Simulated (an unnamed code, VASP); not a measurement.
MoAl2As4 at 2 levels of theory: results, times and hardware

The system is a crystal of composition MoAl2As4. A relaxation of cell and atoms at the r²SCAN+rVV10 level (7 atoms, 6×6×6 k mesh) took 2.4 h in VASP, with 1 MPI rank on an Intel Xeon.

Starting cell: 7 atoms, space group I-42m, edges of 6.551 Å, angles of 129.5°, 129.5° and 74.2°, 23.31 Å³ per atom. Relaxation of cell and atoms, computed with VASP 6.6.1. Settings: plane waves to 550 eV with PAW (Al, As, Mo_sv); a 6×6×6 k mesh; no spin polarisation. r²SCAN+rVV10 took 2.4 h with 1 MPI rank on an Intel Xeon. Result: relaxed volume 24.75 Å³/atom, no gap.

The time of r²SCAN+rVV10 includes a first relaxation with PBE, which took 30 min.

Starting cell: 7 atoms, space group I-42m, edges of 6.643 Å, angles of 132.9°, 132.9° and 68.8°, 22.06 Å³ per atom. Relaxation of cell and atoms, computed with the unnamed code. Settings: plane waves to 420 eV with PAW; a 6×6×6 k mesh; no spin polarisation; PBEsol. Result: relaxed volume 23.16 Å³/atom, no gap.

Each step of the r²SCAN+rVV10 run was launched with:
    mpirun -np 1 vasp_std > vasp.out

Each time is the wall time of a single run on a shared host, where other jobs can slow it. The results hold for the settings shown, and need not be converged.
